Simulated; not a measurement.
# What HF and r²SCAN cost for SiPH3Se

SiPH3Se (SMILES [SiH]=[Se+]P) has 6 atoms, and is taken here with a charge of +1 and with spin multiplicity 2. A run at the r²SCAN-D4/def2-SVP level (83 basis functions) took 5.4 s, on 1 thread of an Arm Neoverse V1. Every run below took under ten seconds.

Neighbour distances: P–Se 2.28 Å, Si–Se 2.23 Å, P–H 1.40 Å, Si–H 1.47 Å. Single points, computed with an electronic-structure code. Settings: unrestricted. Each one ran with 1 thread of an Arm Neoverse V1.

| Method | Basis | Energy (hartree) | Wall time | Notes |
| --- | --- | --- | --- | --- |
| r²SCAN-D4 | def2-SVP (83 functions) | −3033.33080 | 5.4 s | no search from other starts |
| HF | STO-3G (39 functions) | −2997.62796 | 0.64 s |  |

No cost ratio is given, since the runs differ in settings.

The r²SCAN-D4/def2-SVP run was launched with `dft run input.yaml --threads 1 --pin off --max-ram 2610MiB --events-out events.jsonl --progress --plain --runs-dir runs`.

Each time is the wall time of a single run on a shared host, where other jobs can slow it. The times of the program are those of a development build of December 2026. Unless noted, its times include a search for a lower state from other starts. Results belong to these settings; their convergence is not shown here.
